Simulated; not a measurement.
# What PBE and B2PLYP cost for C4H7In

C4H7In has 12 atoms, and is taken here with a charge of +1 and with spin multiplicity 2. A run at the B2PLYP/def2-TZVP level (216 basis functions) needed 8.0 s, on 4 threads of an Arm Neoverse V2, building on an earlier run. Every run below took under ten seconds.

Neighbour distances: In–C 2.14 to 2.18 Å, C–C 1.22 Å, C–H 1.08 to 1.10 Å. Single points, run with an electronic-structure code. Settings: def2-TZVP (216 functions); unrestricted; no search from other starts; core potential. Each one ran with 4 threads of an Arm Neoverse V2.

| Method | Energy (hartree) | Wall time | Notes |
| --- | --- | --- | --- |
| PBE-D4 | −346.22009 | 3.2 s | started from an earlier run |
| PBE0-D4 | −346.22675 | 6.0 s |  |
| B2PLYP | −346.05517 | 8.0 s | 8 frozen orbitals; started from an earlier run |

No ratio to PBE-D4 is drawn for PBE0-D4 or B2PLYP, because of different settings or a start from an earlier run.

The B2PLYP run was launched with `dft run in.yaml --threads 4 --pin off --events-out ev --progress --plain --max-ram 4787MiB`.

Times are wall-clock times, each measured once on a shared host, where other jobs can slow it. The times of the program are those of a development build of December 2026. The results hold for the settings shown, and need not be converged.
